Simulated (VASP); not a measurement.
# How long does PBE0 take for B18N18H?

The system is a supercell of composition B18N18H. A run at the PBE0 level (37 atoms, 1×1×1 k mesh) finished in 3.9 min in VASP, on one NVIDIA H100 GPU and 1 MPI rank on an AMD EPYC 7R13 (Zen 3).

Cell: 37 atoms, edges of 7.465, 7.465 and 6.495 Å, angles of 90°, 90° and 120°, 8.47 Å³ per atom. Single points with forces, stress and populations, run with VASP 6.6.1. Settings: plane waves to 520 eV with PAW (B, H, N); a 1×1×1 k mesh; spin-polarised; total moment held.
- PBE: 98 s with 1 MPI rank on an AMD EPYC (Zen 5); pressure 10.4 GPa, largest force 0.018 eV/Å, net moment 1.00 μB
- PBE0 (PRECFOCK = Fast; also fields on a grid): 3.9 min on one NVIDIA H100 GPU and 1 MPI rank on an AMD EPYC 7R13 (Zen 3); pressure 4.8 GPa, largest force 0.626 eV/Å, net moment 1.00 μB

No ratio is drawn from the two times, since the runs differ in hardware and settings. The time of PBE0 includes a first step with PBE, which took 75 s. A busy host probably lengthened the run of PBE0.

Each step of the PBE0 run was launched with `mpirun -np 1 vasp_gam > vasp.out`.

Times are wall-clock times, each measured once on a shared host, where other jobs can slow it. Other jobs may have used the GPU too. The 1×1×1 mesh is coarse, and a denser one would cost more. Results belong to these settings; their convergence is not shown here.
